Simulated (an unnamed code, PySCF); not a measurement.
# Timings for C3H4ClN3: r²SCAN, CCSD(T) and more

C3H4ClN3 (SMILES Cn1ncnc1Cl) has 11 atoms, and is taken here as neutral and with spin multiplicity 1. A run at the CCSD(T)/def2-SVP level (122 basis functions) needed 24 s in the unnamed code, on 2 threads of an Intel Xeon at 2.7 GHz.

Neighbour distances: C–Cl 1.72 Å, N–N 1.35 Å, C–N 1.31 to 1.45 Å, C–H 1.09 to 1.10 Å. Single points, run with the unnamed code. Each one ran with 2 threads of an Intel Xeon at 2.7 GHz.
- MP2 (def2-TZVPP, 284 functions; 11 frozen orbitals): 12 s; energy −740.14030 hartree, correlation energy −1.27442 hartree
- CCSD(T) (def2-SVP, 122 functions; 11 frozen orbitals): 24 s; energy −739.48743 hartree, correlation energy −1.09799 hartree

No ratio is drawn from the two times, since the runs differ in settings.

Another geometry was used too. Neighbour distances: C–Cl 1.69 Å, N–N 1.34 Å, C–N 1.31 to 1.43 Å, C–H 1.07 to 1.09 Å. TDDFT calculation with polarisability, run with PySCF 2.14.0 (with in-house routines). Settings: def2-SVPD (179 functions); density fitting; PBE0 (6 singlets and 2 triplets). Result: lowest singlet excitation 6.31 eV, HOMO–LUMO gap 7.45 eV.

Neighbour distances: C–Cl 1.69 Å, N–N 1.34 Å, C–N 1.31 to 1.43 Å, C–H 1.07 to 1.09 Å. Single point, run with the unnamed code. Settings: def2-SVP (122 functions); no search from other starts. r²SCAN-D4 took 1.9 s on 2 threads of an Intel Xeon at 2.7 GHz. Result: energy −740.62887 hartree.

The CCSD(T)/def2-SVP run was launched with `dft run input.yaml --threads 2 --pin off --max-ram 4350MiB --events-out events.jsonl --progress --plain --runs-dir runs`.

Each time is the wall time of a single run on a host shared with other jobs, which makes it rough. The unnamed code was a development build of December 2026, and later builds may differ in speed. Unless noted, its times include a search for a lower state from other starts. The results hold for the settings shown, and need not be converged.
